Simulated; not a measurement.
# The cost of calculations on CH7SiSn

CH7SiSn has 10 atoms, and is taken here as neutral and with spin multiplicity 2. A run at the r²SCAN-D4/def2-SVP level (93 basis functions) finished in 3.3 s, on 2 threads of an Intel Xeon Platinum 8488C (Sapphire Rapids). Every run below took under ten seconds.

Neighbour distances include: Sn–Si 2.78 Å, Sn–C 2.34 Å, Si–C 1.85 Å, Sn–H 1.81 Å. No bond of normal length joins CH5SiSn, H and H, which come within 0.80 Å. Single points, run with an electronic-structure code. Settings: unrestricted. Each run used 2 threads of an Intel Xeon Platinum 8488C (Sapphire Rapids).
- r²SCAN-D4 (def2-SVP, 93 functions; no search from other starts; core potential): 3.3 s; energy −545.90192 hartree
- HF (STO-3G, 48 functions): 2.5 s; energy −6290.20857 hartree

No cost ratio is given, since the runs differ in settings.

The r²SCAN-D4/def2-SVP run was launched with `dft run input.yaml --threads 2 --pin off --max-ram 4350MiB --events-out events.jsonl --progress --plain --runs-dir runs`.

Times are wall-clock times, each measured once on a host shared with other jobs, which makes it rough. The times of the program are those of a development build of December 2026. Unless noted, its times include a search for a lower state from other starts. The results hold for the settings shown, and need not be converged.
